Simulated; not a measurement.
# CH3CuO2: results and run times by method

CH3CuO2 has 7 atoms, and is taken here as neutral and with spin multiplicity 1. A run at the r²SCAN-D4/def2-SVP level (88 basis functions) needed 3.3 s, on 2 threads of an Arm Neoverse N1. Every run below took under ten seconds.

Neighbour distances include: Cu–O 1.68 to 1.71 Å, Cu–C 1.89 Å, C–O 1.27 Å, O–H 0.96 Å. Single points, computed with an electronic-structure code. Each one ran with 2 threads of an Arm Neoverse N1.
- r²SCAN-D4 (def2-SVP, 88 functions; no search from other starts): 3.3 s; energy −1830.36710 hartree
- HF (STO-3G, 36 functions): 1.9 s; energy −1807.06001 hartree

No cost ratio is given, since the runs differ in settings.

The r²SCAN-D4/def2-SVP run was launched with `dft run input.yaml --threads 2 --pin off --max-ram 4350MiB --events-out events.jsonl --progress --plain --runs-dir runs`.

Times are wall-clock times, each measured once on a host shared with other jobs, which makes it rough. The times of the program are those of a development build of December 2026. Unless noted, its times include a search for a lower state from other starts. Results belong to these settings; their convergence is not shown here.
